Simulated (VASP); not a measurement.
# TiTe3Se at 2 levels of theory: results, times and hardware

The system is a crystal of composition TiTe3Se. A run at the r²SCAN level (5 atoms, 8×8×8 k mesh) took 5.7 min in VASP, with 1 MPI rank on an Intel Xeon.

Cell: 5 atoms, space group Pm-3m, edges of 5.272 Å, angles of 90°, 29.30 Å³ per atom. Single points, run with VASP 6.6.1. Settings: an 8×8×8 k mesh; no spin polarisation.

| Method | Basis | Gap (eV) | Pressure (GPa) | Wall time | Hardware |
| --- | --- | --- | --- | --- | --- |
| PBE | PAW (Se, Te, Ti_sv), 520 eV | none | −0.1 | 1.8 min | 1 MPI rank, Intel Xeon Platinum 8488C (Sapphire Rapids) |
| r²SCAN | PAW (Se, Te, Ti_sv), 550 eV | none | −0.2 | 5.7 min | 1 MPI rank, Intel Xeon |

No ratio is drawn from the two times, since the runs differ in hardware and settings. The time of r²SCAN includes a first step with PBE, which took 79 s.

Each step of the r²SCAN run was launched with `mpirun -np 1 vasp_std > vasp.out`.

Times are wall-clock times, each measured once on a shared host, where other jobs can slow it. The results hold for the settings shown, and need not be converged.
